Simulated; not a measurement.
The cost of calculations on C4H6Be

C4H6Be has 11 atoms, and is taken here as neutral and with spin multiplicity 1. A run at the RPA@PBE/def2-TZVP level (179 basis functions) finished in 7.5 s, on 2 threads of an Arm Neoverse N1, building on an earlier run. Every run below took under a minute.

Neighbour distances: C–C 1.35 Å, Be–C 1.67 Å, C–H 1.10 Å. Single points, run with an electronic-structure code. Settings: no search from other starts. Each one ran with 2 threads of an Arm Neoverse N1.

Method     Basis                      Energy (hartree)  Correlation energy (hartree)  HOMO–LUMO gap (eV)  Wall time  Notes
LDA        def2-TZVP (179 functions)  −169.08275        –                             4.79                2.0 s      started from an earlier run
PBE-D4     def2-TZVP (179 functions)  −170.53437        –                             4.93                3.4 s      started from an earlier run
B97M-V     def2-TZVP (179 functions)  −170.80653        –                             5.32                17 s       started from an earlier run
r²SCAN-D4  def2-TZVP (179 functions)  −170.66900        –                             5.37                6.5 s      started from an earlier run
HF         def2-TZVP (179 functions)  −169.61208        –                             11.83               1.8 s      started from an earlier run
B3LYP-D4   6-31G (57 functions)       −170.71247        –                             6.60                1.6 s
HSE06-D4   def2-TZVP (179 functions)  −170.54777        –                             6.16                4.6 s      started from an earlier run
PBE0-D4    def2-TZVP (179 functions)  −170.55903        –                             6.94                4.3 s      started from an earlier run
PBE-QIDH   def2-TZVP (179 functions)  −170.52464        –                             –                   8.0 s      4 frozen orbitals; started from an earlier run
MP2        def2-TZVP (179 functions)  −170.30648        −0.69440                      –                   3.2 s      4 frozen orbitals; started from an earlier run
RPA@PBE    def2-TZVP (179 functions)  −170.75291        −1.17963                      –                   7.5 s      4 frozen orbitals; started from an earlier run

No ratio to PBE-D4/def2-TZVP is drawn for the higher levels, because of different settings or a start from an earlier run.

The RPA@PBE/def2-TZVP run was launched with:
    dft run in.yaml --threads 2 --pin off --events-out ev --progress --plain --max-ram 4352MiB

Each time is the wall time of a single run on a host shared with other jobs, which makes it rough. The times of the program are those of a development build of December 2026. The results hold for the settings shown, and need not be converged.
